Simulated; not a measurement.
# Timings for C4H8ClNOZr: BLYP, CCSD(T) and more

C4H8ClNOZr has 16 atoms, and is taken here as neutral and with spin multiplicity 1. A run at the CCSD(T)/def2-TZVPP level (396 basis functions) finished in 35 s, on one NVIDIA H100 GPU and 2 threads of an AMD EPYC 7R13 (Zen 3). Every run below took under a minute.

Neighbour distances include: Zr–Cl 2.38 Å, Zr–O 1.91 Å, Zr–N 1.99 Å, Zr–C 2.20 to 2.89 Å. Single points, run with an electronic-structure code. Settings: core potential. Each one ran with one NVIDIA H100 GPU and 2 threads of an AMD EPYC 7R13 (Zen 3).

| Method | Basis | Energy (hartree) | Correlation energy (hartree) | HOMO–LUMO gap (eV) | Dipole (D) | Wall time | Notes |
| --- | --- | --- | --- | --- | --- | --- | --- |
| BLYP-D4 | def2-TZVPP (396 functions) | −794.63558 | – | 3.44 | – | 3.5 s |  |
| revPBE-D4 | def2-TZVPP (396 functions) | −794.63995 | – | 3.47 | – | 3.4 s |  |
| B97M-V | def2-TZVPP (396 functions) | −794.60163 | – | 3.89 | – | 4.8 s |  |
| r²SCAN-D4 | def2-TZVPP (396 functions) | −794.56962 | – | 3.80 | 2.91 | 6.0 s | also forces |
| HSE06-D4 | def2-TZVPP (396 functions) | −794.21406 | – | 4.70 | – | 3.8 s |  |
| PBE0-D4 | def2-TZVPP (396 functions) | −794.23907 | – | 5.46 | – | 3.9 s |  |
| r²SCANh-D4 | def2-TZVPP (396 functions) | −794.53563 | – | 4.56 | – | 5.5 s |  |
| B2PLYP | def2-TZVPP (396 functions) | −794.29075 | – | – | – | 7.0 s | 11 frozen orbitals |
| MP2 | def2-QZVPP (733 functions) | −793.56133 | −1.79150 | – | – | 5.5 s | 11 frozen orbitals |
| RPA@PBE | def2-TZVPP (396 functions) | −794.23201 | −2.59625 | – | – | 13 s | 11 frozen orbitals |
| CCSD(T) | def2-TZVPP (396 functions) | −793.50706 | −1.76672 | – | – | 35 s | 11 frozen orbitals |

No ratio to BLYP-D4/def2-TZVPP is drawn for the higher levels, because of different settings or a GPU on a shared host.

The CCSD(T)/def2-TZVPP run was launched with `dft run in.yaml --threads 2 --pin off --events-out ev --progress --plain --max-ram 22528MiB --backend cuda --devices 0, --max-vram 18GiB`.

Each time is the wall time of a single run on a shared host, where other jobs can slow it. Other jobs may have used the GPU too. The times of the program are those of a development build of December 2026. Unless noted, its times include a search for a lower state from other starts. Results belong to these settings; their convergence is not shown here.
